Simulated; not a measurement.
Timings for AlGeSbHF: HF and r²SCAN

AlGeSbHF has 5 atoms, and is taken here as neutral and with spin multiplicity 1. A run at the r²SCAN-D4/def2-SVP level (95 basis functions) took 3.6 s, on 1 thread of an Arm Neoverse V2. Every run below took under ten seconds.

Neighbour distances include: Ge–Sb 2.45 Å, Al–Sb 2.71 Å, Al–Ge 2.51 Å, Al–F 1.66 Å. Single points, computed with an electronic-structure code. Each one ran with 1 thread of an Arm Neoverse V2.

Method     Basis                    Energy (hartree)  HOMO–LUMO gap (eV)  Wall time  Notes
r²SCAN-D4  def2-SVP (95 functions)  −2659.80791       1.24                3.6 s      no search from other starts; core potential
HF         STO-3G (60 functions)    −8640.75418       –                   1.1 s

No cost ratio is given, since the runs differ in settings.

The r²SCAN-D4/def2-SVP run was launched with:
    dft run input.yaml --threads 1 --pin off --max-ram 2610MiB --events-out events.jsonl --progress --plain --runs-dir runs

Each time is the wall time of a single run on a host shared with other jobs, which makes it rough. The times of the program are those of a development build of December 2026. Unless noted, its times include a search for a lower state from other starts. Results belong to these settings; their convergence is not shown here.
